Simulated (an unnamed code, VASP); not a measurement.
# The cost of calculations on CaSiH6

The system is a periodic cell of composition CaSiH6. A relaxation of cell and atoms at the r²SCAN+rVV10 level (8 atoms, 6×6×6 k mesh) took 2.7 min in the unnamed code, on 4 threads of an Intel Xeon at 2.5 GHz (Skylake/Cascade Lake).

Starting cell: 8 atoms, space group P-1, edges of 4.379, 4.735 and 4.295 Å, angles of 76.4°, 85.4° and 51.9°, 8.48 Å³ per atom. Relaxation of cell and atoms, computed with the unnamed code. Settings: plane waves to 500 eV with PAW; a 6×6×6 k mesh; no spin polarisation. r²SCAN+rVV10 took 2.7 min on 4 threads of an Intel Xeon at 2.5 GHz (Skylake/Cascade Lake). Result: relaxed volume 8.75 Å³/atom, gap 1.80 eV.

The cell is the same as at the start above. Single point with forces, stress and fields on a grid, computed with VASP 6.6.1. Settings: plane waves to 520 eV with PAW (Ca_sv, H, Si); a 6×6×4 k mesh; no spin polarisation; PBEsol. Result: gap 1.28 eV, pressure 0.0 GPa, largest force 0.007 eV/Å.

The r²SCAN+rVV10 run was launched with `dft run input.yaml --threads 4 --pin off --max-ram 4608MiB --backend cpu --events-out ev --progress --plain --runs-dir out`.

Each time is the wall time of a single run on a host shared with other jobs, which makes it rough. The times of the unnamed code are those of a development build of December 2026. Gaps are read on the k mesh, which can miss the band edges. The results hold for the settings shown, and need not be converged.
